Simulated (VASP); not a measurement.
# What PBE and PBE0 cost for BaNd

The system is a crystal of composition BaNd. A run at the PBE0 level (2 atoms, 5×5×3 k mesh) took 42 min in VASP, with 4 MPI ranks on an Intel Xeon Platinum 8375C (Ice Lake).

Cell: 2 atoms, space group P-6m2, edges of 3.963, 3.963 and 6.584 Å, angles of 90°, 90° and 120°, 44.78 Å³ per atom. Single points with forces and stress, run with VASP 6.6.1.

| Method | Basis | k mesh | Gap (eV) | Pressure (GPa) | Net moment (μB) | Wall time | Hardware | Notes |
| --- | --- | --- | --- | --- | --- | --- | --- | --- |
| PBE | PAW (Ba_sv, Nd), 600 eV | 10×10×5 | none | −0.6 | – | 2.2 min | 1 MPI rank, Intel Xeon | no spin polarisation |
| PBE0 | PAW (Ba_sv, Nd), 520 eV | 5×5×3 | none | 2.5 | 4.32 | 42 min | 4 MPI ranks, Intel Xeon Platinum 8375C (Ice Lake) | spin-polarised; also populations |

No ratio is drawn from the two times, since the runs differ in hardware and settings. The time of PBE0 includes a first step with PBE, which took 85 s.

Each step of the PBE0 run was launched with `mpirun -np 4 vasp_std > vasp.out`.

Times are wall-clock times, each measured once on a shared host, where other jobs can slow it. Some runs may not have reached the lowest state. Results belong to these settings; their convergence is not shown here.
